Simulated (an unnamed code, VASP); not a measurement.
# How long does HSE06 take for Ga12Al4As16?

The system is an interface cell of composition Ga12Al4As16. A run at the HSE06 level (32 atoms, 3×4×1 k mesh) finished in 50 s in the unnamed code, on one NVIDIA GB300 GPU and 8 threads of an Arm Neoverse V2.

Cell: 32 atoms, edges of 6.570, 3.989 and 27.659 Å, angles of 90°. Single point with forces, populations and analysis of states, computed with the unnamed code. Settings: plane waves to 420 eV with PAW; a 3×4×1 k mesh; no spin polarisation. HSE06 took 50 s on one NVIDIA GB300 GPU and 8 threads of an Arm Neoverse V2. Result: gap 1.63 eV, largest force 0.063 eV/Å.

The cell is the same as above. Single point with forces, stress and fields on a grid, computed with VASP 6.6.1. Settings: plane waves to 400 eV with PAW (Al, As, Ga_d); a 4×6×1 k mesh; no spin polarisation; PBEsol. Result: gap 0.71 eV, largest force 0.012 eV/Å.

The HSE06 run was launched with `dft run in.yaml --threads 8 --pin off --max-ram 118750MiB --runs-dir r --events-out ev --progress --plain --backend cuda --devices 0,`.

Times are wall-clock times, each measured once on a host shared with other jobs, which makes it rough. Other jobs may have used the GPU too. The unnamed code was a development build of December 2026, and later builds may differ in speed. Gaps lie between the cell's highest filled and lowest empty level on the k mesh. Results belong to these settings; their convergence is not shown here.
